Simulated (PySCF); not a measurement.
# The cost of calculations on CH6B2S

CH6B2S (SMILES BBSC) has 10 atoms, and is taken here as neutral and with spin multiplicity 1. An NMR calculation at the B3LYP/pcSseg-2 level (235 basis functions) needed 14 s in PySCF, on 1 thread of an Arm Neoverse V2.

Neighbour distances include: C–S 1.82 Å, B–S 1.77 Å, B–B 1.66 Å, C–H 1.10 Å. NMR calculations, computed with PySCF 2.14.0 (with in-house routines). Settings: pcSseg-2 (235 functions); density fitting.
- LDA: 19 s on 1 thread of an Arm Neoverse V2; mean C shielding 158.8 ppm, mean H shielding 24.62 ppm, HOMO–LUMO gap 3.51 eV
- PBE: 22 s on 1 thread of an Arm Neoverse V2; mean C shielding 157.8 ppm, mean H shielding 25.31 ppm, HOMO–LUMO gap 3.71 eV
- B3LYP: 14 s on 1 thread of an Arm Neoverse V2; mean C shielding 158.8 ppm, mean H shielding 25.79 ppm, HOMO–LUMO gap 5.38 eV
- PBE0: 27 s on 1 thread of an Arm Neoverse N1; mean C shielding 164.2 ppm, mean H shielding 25.54 ppm, HOMO–LUMO gap 5.82 eV

At the same numerical settings on the same kind of machine, B3LYP took about 0.67 times as long as PBE. A ratio under one can come from fewer iterations or a quieter host. No ratio to PBE is drawn for PBE0, since the runs differ in hardware.

Times are wall-clock times, each measured once on a shared host, where other jobs can slow it. Results belong to these settings; their convergence is not shown here.
